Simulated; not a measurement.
BeSnSiH6S: results and run times by method

BeSnSiH6S has 10 atoms, and is taken here as neutral and with spin multiplicity 1. A run at the r²SCAN-D4/def2-SVP level (101 basis functions) needed 2.3 s, on 2 threads of an Arm Neoverse V1. Every run below took under ten seconds.

Neighbour distances include: Sn–S 2.42 Å, Be–S 1.88 Å, Sn–H 1.93 Å, Si–H 1.46 to 1.48 Å. No bond of normal length joins BeSnH2S and SiH4, which come within 3.20 Å. Single points, run with an electronic-structure code. Hardware for each run: 2 threads of an Arm Neoverse V1.

Method     Basis                     Energy (hartree)  Wall time  Notes
r²SCAN-D4  def2-SVP (101 functions)  −920.11687        2.3 s      no search from other starts; core potential
HF         STO-3G (56 functions)     −6660.00317       0.52 s

No cost ratio is given, since the runs differ in settings.

The r²SCAN-D4/def2-SVP run was launched with:
    dft run input.yaml --threads 2 --pin off --max-ram 4350MiB --events-out events.jsonl --progress --plain --runs-dir runs

Times are wall-clock times, each measured once on a shared host, where other jobs can slow it. The times of the program are those of a development build of December 2026. Unless noted, its times include a search for a lower state from other starts. The results hold for the settings shown, and need not be converged.
